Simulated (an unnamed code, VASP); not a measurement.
# BaSr7O8 at 2 levels of theory: results, times and hardware

The system is a periodic cell of composition BaSr7O8. A run at the HSE06 level (64 atoms, 1×1×1 k mesh) took 7.1 min in the unnamed code, on 7 threads of an Arm Neoverse V2.

Cell: 64 atoms, space group P1, edges of 10.304 Å, angles of 90°, 17.09 Å³ per atom. Single point with forces, populations and analysis of states, computed with the unnamed code. Settings: plane waves to 420 eV with PAW; a 1×1×1 k mesh; no spin polarisation. HSE06 took 7.1 min on 7 threads of an Arm Neoverse V2. Result: gap 3.92 eV, largest force 0.104 eV/Å.

The cell is the same as above. Single point with forces and stress, run with VASP 6.6.1. Settings: plane waves to 520 eV with PAW (Ba_sv, O, Sr_sv); a 1×1×1 shifted k mesh; no spin polarisation; PBEsol, with 1 MPI rank on an Intel Xeon Platinum 8481C (Sapphire Rapids). Result: gap 4.75 eV, pressure 0.8 GPa, largest force 0.092 eV/Å.

The HSE06 run was launched with `dft run in.yaml --threads 7 --pin off --max-ram 26600MiB --runs-dir r --events-out ev --progress --plain`.

Each time is the wall time of a single run on a host shared with other jobs, which makes it rough. The times of the unnamed code are those of a development build of December 2026. Gaps are read on the k mesh, which can miss the band edges. Results belong to these settings; their convergence is not shown here.
